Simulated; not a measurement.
# What r²SCAN and CCSD(T) cost for C5H6ClNO

C5H6ClNO (SMILES COc1c[nH]cc1Cl) has 14 atoms, and is taken here as neutral and with spin multiplicity 1. A run at the CCSD(T)/def2-SVP level (146 basis functions) needed 73 s, on 2 threads of an Arm Neoverse V2. Every run below took under five minutes.

Neighbour distances include: C–Cl 1.73 Å, C–O 1.35 to 1.41 Å, C–N 1.37 to 1.38 Å, C–C 1.38 to 1.43 Å. Single points, run with an electronic-structure code. Each run used 2 threads of an Arm Neoverse V2.

| Method | Basis | Energy (hartree) | Correlation energy (hartree) | Wall time | Notes |
| --- | --- | --- | --- | --- | --- |
| MP2 | def2-TZVPP (343 functions) | −783.16814 | −1.43350 | 20 s | 12 frozen orbitals |
| CCSD(T) | def2-SVP (146 functions) | −782.44927 | −1.23836 | 73 s | 12 frozen orbitals |

No cost ratio is given, since the runs differ in settings.

Another geometry was used too. Neighbour distances include: C–Cl 1.73 Å, C–O 1.36 to 1.41 Å, C–N 1.35 to 1.36 Å, C–C 1.38 to 1.42 Å. Single point, run with an electronic-structure code. Settings: def2-SVP (146 functions); no search from other starts. r²SCAN-D4 took 4.2 s on 2 threads of an Arm Neoverse V2. Result: energy −783.69013 hartree, HOMO–LUMO gap 5.03 eV.

The CCSD(T)/def2-SVP run was launched with `dft run input.yaml --threads 2 --pin off --max-ram 5220MiB --events-out events.jsonl --progress --plain --runs-dir runs`.

Each time is the wall time of a single run on a host shared with other jobs, which makes it rough. The times of the program are those of a development build of December 2026. Unless noted, its times include a search for a lower state from other starts. The results hold for the settings shown, and need not be converged.
